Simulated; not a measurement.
# C6H19N3OZr: results and run times by method

C6H19N3OZr has 30 atoms, and is taken here as neutral and with spin multiplicity 1. A run at the CCSD(T)/def2-TZVPP level (632 basis functions) finished in 2.2 min, on one NVIDIA H100 GPU and 11 threads of an AMD EPYC 7R13 (Zen 3). Every run below took under five minutes.

Neighbour distances include: Zr–O 1.95 Å, Zr–N 2.04 to 2.05 Å, Zr–C 2.97 to 3.00 Å, C–N 1.44 Å. Single points, run with an electronic-structure code. Settings: core potential. Each run used one NVIDIA H100 GPU and 11 threads of an AMD EPYC 7R13 (Zen 3).

| Method | Basis | Energy (hartree) | Correlation energy (hartree) | HOMO–LUMO gap (eV) | Dipole (D) | Wall time | Notes |
| --- | --- | --- | --- | --- | --- | --- | --- |
| BLYP-D4 | def2-TZVPP (632 functions) | −526.76581 | – | 4.06 | – | 6.5 s |  |
| revPBE-D4 | def2-TZVPP (632 functions) | −526.91009 | – | 4.13 | – | 5.5 s |  |
| B97M-V | def2-TZVPP (632 functions) | −526.91516 | – | 4.49 | – | 6.0 s |  |
| r²SCAN-D4 | def2-TZVPP (632 functions) | −526.70074 | – | 4.61 | 0.47 | 7.5 s | also forces |
| CAM-B3LYP-D4 | def2-TZVPP (632 functions) | −526.69403 | – | 8.00 | – | 6.5 s |  |
| HSE06-D4 | def2-TZVPP (632 functions) | −526.35757 | – | 5.28 | – | 4.1 s |  |
| PBE0-D4 | def2-TZVPP (632 functions) | −526.38729 | – | 6.02 | – | 5.5 s |  |
| B2PLYP | def2-TZVPP (632 functions) | −526.45340 | – | – | – | 8.5 s | 10 frozen orbitals |
| MP2 | def2-QZVPP (1221 functions) | −525.84604 | −2.48980 | – | – | 9.0 s | 10 frozen orbitals |
| RPA@PBE | def2-TZVPP (632 functions) | −526.90251 | −3.71412 | – | – | 8.0 s | 10 frozen orbitals |
| CCSD(T) | def2-TZVPP (632 functions) | −525.81658 | −2.48739 | – | – | 2.2 min | 10 frozen orbitals |

No ratio to BLYP-D4/def2-TZVPP is drawn for the higher levels, because of different settings or a GPU on a shared host.

The CCSD(T)/def2-TZVPP run was launched with `dft run in.yaml --threads 11 --pin off --events-out ev --progress --plain --max-ram 174080MiB --backend cuda --devices 0, --max-vram 75GiB`.

Times are wall-clock times, each measured once on a shared host, where other jobs can slow it. The program was a development build of December 2026, and later builds may differ in speed. Unless noted, its times include a search for a lower state from other starts. Results belong to these settings; their convergence is not shown here.
